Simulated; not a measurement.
C2H7ClO2Si2 at 8 levels of theory: results, times and hardware

C2H7ClO2Si2 (SMILES C=C[Si](O)(Cl)O[SiH3]) has 14 atoms, and is taken here as neutral and with spin multiplicity 1. A run at the CCSD(T)/def2-TZVPP level (348 basis functions) finished in 7.5 s, on one NVIDIA H100 GPU and 2 threads of an AMD EPYC 7R13 (Zen 3). Every run below took under ten seconds.

Neighbour distances include: Si–Cl 2.07 Å, Si–O 1.62 to 1.64 Å, Si–C 1.83 Å, C–C 1.33 Å. Single points, computed with an electronic-structure code. Each one ran with one NVIDIA H100 GPU and 2 threads of an AMD EPYC 7R13 (Zen 3).

Method     Basis                       Energy (hartree)  Correlation energy (hartree)  HOMO–LUMO gap (eV)  Dipole (D)  Wall time  Notes
PBE-D4     def2-TZVPP (348 functions)  −1269.62462       –                             5.36                0.58        2.3 s      also forces
r²SCAN-D4  def2-TZVPP (348 functions)  −1270.17936       –                             5.82                0.62        2.8 s      also forces
B3LYP-D4   def2-TZVPP (348 functions)  −1270.46294       –                             7.07                0.60        2.5 s      also forces
PBE0-D4    def2-TZVPP (348 functions)  −1269.73223       –                             7.54                –           1.8 s
ωB97X-V    def2-TZVPP (348 functions)  −1270.14635       –                             12.15               –           3.1 s
B2PLYP     def2-TZVPP (348 functions)  −1269.84377       –                             –                   –           2.6 s      19 frozen orbitals
MP2        def2-QZVPP (648 functions)  −1268.60503       −1.31637                      –                   –           4.6 s      19 frozen orbitals
CCSD(T)    def2-TZVPP (348 functions)  −1268.57418       −1.32817                      –                   –           7.5 s      19 frozen orbitals

No ratio to PBE-D4/def2-TZVPP is drawn for the higher levels, because of different settings or a GPU on a shared host.

The CCSD(T)/def2-TZVPP run was launched with:
    dft run in.yaml --threads 2 --pin off --events-out ev --progress --plain --max-ram 31744MiB --backend cuda --devices 0, --max-vram 18GiB

Each time is the wall time of a single run on a host shared with other jobs, which makes it rough. Other jobs may have used the GPU too. The times of the program are those of a development build of December 2026. Unless noted, its times include a search for a lower state from other starts. The results hold for the settings shown, and need not be converged.
